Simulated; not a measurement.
What HF and r²SCAN cost for Ga2NH4Cl

Ga2NH4Cl (SMILES [NH2][GaH2-][Ga+][Cl]) has 8 atoms, and is taken here as neutral and with spin multiplicity 1. A run at the r²SCAN-D4/def2-SVP level (116 basis functions) needed 1.2 s, on 2 threads of an Intel Xeon 6975P-C (Granite Rapids). Every run below took under ten seconds.

Neighbour distances include: Ga–Ga 2.74 Å, Ga–Cl 2.13 Å, Ga–N 1.82 Å, Ga–H 1.56 Å. Single points, computed with an electronic-structure code. Each one ran with 2 threads of an Intel Xeon 6975P-C (Granite Rapids).

Method     Basis                     Energy (hartree)  HOMO–LUMO gap (eV)  Wall time  Notes
r²SCAN-D4  def2-SVP (116 functions)  −4366.38061       3.58                1.2 s      no search from other starts
HF         STO-3G (54 functions)     −4312.45094       –                   0.56 s

No cost ratio is given, since the runs differ in settings.

The r²SCAN-D4/def2-SVP run was launched with:
    dft run input.yaml --threads 2 --pin off --max-ram 4350MiB --events-out events.jsonl --progress --plain --runs-dir runs

Times are wall-clock times, each measured once on a host shared with other jobs, which makes it rough. The program was a development build of December 2026, and later builds may differ in speed. Unless noted, its times include a search for a lower state from other starts. The results hold for the settings shown, and need not be converged.
